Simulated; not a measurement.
# C4H4Li: results and run times by method

C4H4Li (SMILES [CH2][C]1[Li]2[CH][CH]21) has 9 atoms, and is taken here as neutral and with spin multiplicity 2. A run at the r²SCAN-D4/def2-SVP level (85 basis functions) needed 2.9 s, on 2 threads of an Intel Xeon at 2.7 GHz. Every run below took under ten seconds.

Neighbour distances: C–C 1.30 to 1.39 Å, Li–C 1.90 to 2.43 Å, C–H 1.08 to 1.09 Å. Single points, run with an electronic-structure code. Settings: unrestricted. Each one ran with 2 threads of an Intel Xeon at 2.7 GHz.

| Method | Basis | Energy (hartree) | Wall time | Notes |
| --- | --- | --- | --- | --- |
| r²SCAN-D4 | def2-SVP (85 functions) | −162.00152 | 2.9 s | no search from other starts |
| HF | STO-3G (29 functions) | −159.13418 | 0.41 s |  |

No ratio is drawn from the two times, since the runs differ in settings. ⟨S²⟩ of the unrestricted determinant reaches 1.19, against 0.75 for a pure spin state.

The r²SCAN-D4/def2-SVP run was launched with `dft run input.yaml --threads 2 --pin off --max-ram 4350MiB --events-out events.jsonl --progress --plain --runs-dir runs`.

Each time is the wall time of a single run on a shared host, where other jobs can slow it. The program was a development build of December 2026, and later builds may differ in speed. Unless noted, its times include a search for a lower state from other starts. The results hold for the settings shown, and need not be converged.
